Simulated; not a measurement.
The cost of calculations on C3H9AlO3

C3H9AlO3 (SMILES CCC(O)[O][AlH][OH]) has 16 atoms, and is taken here as neutral and with spin multiplicity 1. A run at the r²SCAN-D4/def2-SVP level (147 basis functions) needed 3.3 s, on 2 threads of an Arm Neoverse V2. Every run below took under ten seconds.

Neighbour distances include: Al–O 1.64 to 1.65 Å, C–O 1.37 to 1.41 Å, C–C 1.52 to 1.54 Å, Al–H 1.49 Å. Single points, computed with an electronic-structure code. Each one ran with 2 threads of an Arm Neoverse V2.

Method     Basis                     Energy (hartree)  HOMO–LUMO gap (eV)  Wall time  Notes
r²SCAN-D4  def2-SVP (147 functions)  −587.37744        6.08                3.3 s      no search from other starts
HF         STO-3G (48 functions)     −578.02853        –                   0.26 s

No ratio is drawn from the two times, since the runs differ in settings.

The r²SCAN-D4/def2-SVP run was launched with:
    dft run input.yaml --threads 2 --pin off --max-ram 6090MiB --events-out events.jsonl --progress --plain --runs-dir runs

Each time is the wall time of a single run on a host shared with other jobs, which makes it rough. The times of the program are those of a development build of December 2026. Unless noted, its times include a search for a lower state from other starts. Results belong to these settings; their convergence is not shown here.
